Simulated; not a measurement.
# Timings for WHO: PBE, CCSDT(Q) and more

WHO has 3 atoms, and is taken here with a charge of +1 and with spin multiplicity 1. A run at the CCSDT(Q)/def2-TZVPP level (101 basis functions) needed 23 s, on one NVIDIA H100 GPU and 2 threads of an AMD EPYC 7R13 (Zen 3). Every run below took under five minutes.

Neighbour distances: W–O 1.79 Å, O–H 0.97 Å. Single points, computed with an electronic-structure code. Settings: core potential.

| Method | Basis | Energy (hartree) | Correlation energy (hartree) | Wall time | Hardware | Notes |
| --- | --- | --- | --- | --- | --- | --- |
| LDA | def2-TZVPP (101 functions) | −141.86706 | – | 47 s | 1 thread, AMD EPYC 7R13 (Zen 3) | unrestricted |
| PBE | def2-TZVPP (101 functions) | −142.51010 | – | 42 s | 1 thread, AMD EPYC 7R13 (Zen 3) | unrestricted |
| r²SCAN | def2-TZVPP (101 functions) | −142.55727 | – | 1.9 min | 1 thread, AMD EPYC 7R13 (Zen 3) | unrestricted |
| HF | def2-TZVPP (101 functions) | −141.55599 | – | 20 s | 1 thread, AMD EPYC 7R13 (Zen 3) | unrestricted |
| B3LYP | def2-TZVPP (101 functions) | −142.57618 | – | 34 s | 1 thread, AMD EPYC 7R13 (Zen 3) | unrestricted |
| PBE0 | def2-TZVPP (101 functions) | −142.45987 | – | 40 s | 1 thread, AMD EPYC 7R13 (Zen 3) | unrestricted |
| ωB97M-V | def2-TZVPP (101 functions) | −142.43333 | – | 81 s | 1 thread, AMD EPYC 7R13 (Zen 3) | unrestricted |
| B2PLYP | def2-TZVPP (101 functions) | −142.31111 | – | 50 s | 1 thread, AMD EPYC 7R13 (Zen 3) | 5 frozen orbitals; unrestricted |
| RPA@PBE | def2-TZVPP (101 functions) | −142.10108 | −0.58705 | 38 s | 1 thread, AMD EPYC 7R13 (Zen 3) | 5 frozen orbitals; unrestricted |
| CCSD(T) | def2-TZVPP (101 functions) | −141.90278 | −0.40727 | 30 s | 1 thread, AMD EPYC 7R13 (Zen 3) | 5 frozen orbitals |
| CCSD(T) | def2-QZVPP (168 functions) | −141.93261 | −0.43218 | 14 s | 1 × NVIDIA H100 + 2 threads, AMD EPYC 7R13 (Zen 3) | 5 frozen orbitals |
| CCSDT(Q) | def2-TZVPP (101 functions) | −141.90966 | −0.41414 | 23 s | 1 × NVIDIA H100 + 2 threads, AMD EPYC 7R13 (Zen 3) | 5 frozen orbitals |

No ratio to PBE/def2-TZVPP is drawn for the higher levels, because of different hardware or settings or searches for a lower state. ⟨S²⟩ of the unrestricted determinant reaches 1.97, against 0.00 for a pure spin state. CCSDT(Q)/def2-TZVPP lies 6.88 millihartree below CCSD(T)/def2-TZVPP.

Another geometry was used too. Neighbour distances: W–O 1.84 Å, O–H 0.97 Å. Single points, computed with an electronic-structure code. Settings: unrestricted; core potential.

| Method | Basis | Energy (hartree) | Correlation energy (hartree) | Wall time | Hardware | Notes |
| --- | --- | --- | --- | --- | --- | --- |
| PBE | def2-QZVPP (168 functions) | −142.51403 | – | 31 s | 1 × NVIDIA H100 + 2 threads, AMD EPYC 7R13 (Zen 3) |  |
| MP2 | def2-SVP (51 functions) | −141.71319 | −0.27414 | 8.5 s | 1 thread, Arm Neoverse V1 | 5 frozen orbitals; also forces |

No cost ratio is given, since the runs differ in hardware and settings. ⟨S²⟩ of the unrestricted determinant reaches 2.01, against 0.00 for a pure spin state.

The CCSDT(Q)/def2-TZVPP run was launched with `dft run in.yaml --threads 2 --pin off --events-out ev --progress --plain --max-ram 23808MiB --backend cuda --devices 0, --max-vram 18GiB`.

Times are wall-clock times, each measured once on a host shared with other jobs, which makes it rough. Other jobs may have used the GPU too. The program was a development build of December 2026, and later builds may differ in speed. Unless noted, its times include a search for a lower state from other starts. The results hold for the settings shown, and need not be converged.
